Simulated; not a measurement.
# Si2Se2: results and run times by method

Si2Se2 has 4 atoms, and is taken here as neutral and with spin multiplicity 1. A run at the CCSD(T)/def2-TZVPP level (180 basis functions) needed 11 s, on 4 threads of an Arm Neoverse V1, building on an earlier run.

Neighbour distances: Si–Se 2.32 Å. Single points, run with an electronic-structure code. Settings: no search from other starts. Hardware for each run: 4 threads of an Arm Neoverse V1.

| Method | Basis | Energy (hartree) | Correlation energy (hartree) | HOMO–LUMO gap (eV) | Wall time | Notes |
| --- | --- | --- | --- | --- | --- | --- |
| PBE-D4 | def2-TZVP (170 functions) | −5381.18145 | – | 1.94 | 1.6 s | started from an earlier run |
| r²SCAN-D4 | def2-TZVP (170 functions) | −5382.09920 | – | 2.15 | 4.1 s | started from an earlier run |
| HF | 6-31G (80 functions) | −5376.74423 | – | 8.15 | 0.60 s |  |
| B3LYP-D4 | 6-31G (80 functions) | −5381.42750 | – | 3.02 | 1.1 s |  |
| PBE0-D4 | def2-TZVP (170 functions) | −5381.37441 | – | 3.56 | 3.8 s | started from an earlier run |
| r²SCANh-D4 | def2-TZVP (170 functions) | −5382.08801 | – | 2.76 | 5.5 s | started from an earlier run |
| MP2 | def2-TZVP (170 functions) | −5378.34885 | −0.72827 | – | 2.9 s | 28 frozen orbitals; started from an earlier run |
| RPA@PBE | def2-TZVP (170 functions) | −5378.68401 | −1.13035 | – | 3.7 s | 28 frozen orbitals; started from an earlier run |
| CCSD(T) | def2-TZVPP (180 functions) | −5378.40786 | −0.78687 | – | 11 s | 28 frozen orbitals; started from an earlier run |

No ratio to PBE-D4/def2-TZVP is drawn for the higher levels, because of different settings or a start from an earlier run.

The CCSD(T)/def2-TZVPP run was launched with `dft run in.yaml --threads 4 --pin off --events-out ev --progress --plain --max-ram 4787MiB`.

Times are wall-clock times, each measured once on a host shared with other jobs, which makes it rough. The program was a development build of December 2026, and later builds may differ in speed. The results hold for the settings shown, and need not be converged.
